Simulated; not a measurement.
# What PBE and CCSD(T) cost for CH5B2Cl

CH5B2Cl has 9 atoms, and is taken here as neutral and with spin multiplicity 1. A run at the CCSD(T)/def2-TZVPP level (205 basis functions) took 68 s, on 2 threads of an Arm Neoverse V1. Every run below took under five minutes.

Neighbour distances include: B–Cl 1.68 Å, B–C 1.57 Å, B–B 1.58 Å, Cl–H 1.47 Å. Single points, run with an electronic-structure code. Settings: def2-TZVPP (205 functions). Hardware for each run: 2 threads of an Arm Neoverse V1.
- PBE-D4: 2.3 s; energy −550.58962 hartree
- r²SCAN-D4: 4.7 s; energy −550.82093 hartree
- B3LYP-D4: 2.9 s; energy −550.94936 hartree
- PBE0-D4: 3.2 s; energy −550.63602 hartree, HOMO–LUMO gap 3.45 eV
- ωB97M-V: 10 s; energy −550.81737 hartree
- CCSD(T) (8 frozen orbitals): 68 s; energy −550.18007 hartree, correlation energy −0.67229 hartree

With matching settings and hardware, r²SCAN-D4 took about 2.0 times as long as PBE-D4, ωB97M-V about 4.4 times and CCSD(T) about 29 times.

The CCSD(T) run was launched with `dft run in.yaml --threads 2 --pin off --events-out ev --progress --plain --max-ram 4352MiB`.

Each time is the wall time of a single run on a shared host, where other jobs can slow it. The times of the program are those of a development build of December 2026. Unless noted, its times include a search for a lower state from other starts. Results belong to these settings; their convergence is not shown here.
